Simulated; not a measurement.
# Li4Te2: results and run times by method

Li4Te2 has 6 atoms, and is taken here with a charge of −1 and with spin multiplicity 2. A run at the CCSD(T)/def2-SVPD level (118 basis functions) finished in 92 s, on 4 threads of an Arm Neoverse V1, building on an earlier run.

Neighbour distances: Li–Te 2.58 to 2.77 Å, Li–Li 2.70 to 2.76 Å. Single points, run with an electronic-structure code. Settings: unrestricted; no search from other starts; core potential; started from an earlier run. Hardware for each run: 4 threads of an Arm Neoverse V1.

| Method | Basis | Energy (hartree) | Correlation energy (hartree) | Wall time | Notes |
| --- | --- | --- | --- | --- | --- |
| PBE-D4 | def2-TZVPD (186 functions) | −566.31495 | – | 4.7 s | also forces |
| B97M-V | def2-TZVPD (186 functions) | −566.47913 | – | 27 s |  |
| r²SCAN-D4 | def2-TZVPD (186 functions) | −566.61443 | – | 11 s |  |
| PBE0-D4 | def2-TZVPD (186 functions) | −566.37410 | – | 8.0 s |  |
| r²SCANh-D4 | def2-TZVPD (186 functions) | −566.59359 | – | 14 s |  |
| CCSD(T) | def2-SVPD (118 functions) | −564.38447 | −0.32422 | 92 s | 8 frozen orbitals |

No ratio to PBE-D4/def2-TZVPD is drawn for the higher levels, since the runs differ in settings. The highest filled level lies above zero in at least one run, where the extra charge is then held only by the finite basis.

The CCSD(T)/def2-SVPD run was launched with `dft run in.yaml --threads 4 --pin off --events-out ev --progress --plain --max-ram 3916MiB`.

Times are wall-clock times, each measured once on a host shared with other jobs, which makes it rough. The times of the program are those of a development build of December 2026. Results belong to these settings; their convergence is not shown here.
